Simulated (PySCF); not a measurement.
# C9H16P: results and run times by method

C9H16P (SMILES C#CC[PH+](CCC)C1CC1) has 26 atoms, and is taken here with a charge of +1 and with spin multiplicity 1. An NMR calculation at the PBE0/pcSseg-1 level (257 basis functions) needed 78 s in PySCF, on 1 thread of an Arm Neoverse V1. Every run below took under five minutes.

Neighbour distances: C–P 1.78 to 1.82 Å, C–C 1.21 to 1.53 Å, P–H 1.41 Å, C–H 1.08 to 1.10 Å. NMR calculations, run with PySCF 2.14.0 (with in-house routines). Settings: pcSseg-1 (257 functions); density fitting. Hardware for each run: 1 thread of an Arm Neoverse V1.

| Method | Mean C shielding (ppm) | Mean H shielding (ppm) | HOMO–LUMO gap (eV) | Wall time | Notes |
| --- | --- | --- | --- | --- | --- |
| KT2 | 156.9 | 29.06 | 5.63 | 96 s |  |
| PBE0 | 157.7 | 29.19 | 8.24 | 78 s | continuum solvent, tetrahydrofuran |

No ratio is drawn from the two times, since the runs differ in settings.

Each time is the wall time of a single run on a shared host, where other jobs can slow it. The results hold for the settings shown, and need not be converged.
